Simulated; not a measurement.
# The cost of calculations on CH2FSiZn

CH2FSiZn (SMILES F[Si+]=[CH][ZnH]) has 6 atoms, and is taken here with a charge of +1 and with spin multiplicity 1. A run at the r²SCAN-D4/def2-SVP level (87 basis functions) took 1.1 s, on 2 threads of an Arm Neoverse V2. Every run below took under ten seconds.

Neighbour distances include: Zn–C 2.09 Å, Si–F 1.56 Å, Si–C 1.73 Å, Zn–H 1.47 Å. Single points, computed with an electronic-structure code. Hardware for each run: 2 threads of an Arm Neoverse V2.
- r²SCAN-D4 (def2-SVP, 87 functions; no search from other starts): 1.1 s; energy −2207.10673 hartree
- HF (STO-3G, 39 functions): 0.62 s; energy −2179.07831 hartree

No cost ratio is given, since the runs differ in settings.

The r²SCAN-D4/def2-SVP run was launched with `dft run input.yaml --threads 2 --pin off --max-ram 4350MiB --events-out events.jsonl --progress --plain --runs-dir runs`.

Each time is the wall time of a single run on a host shared with other jobs, which makes it rough. The times of the program are those of a development build of December 2026. Unless noted, its times include a search for a lower state from other starts. Results belong to these settings; their convergence is not shown here.
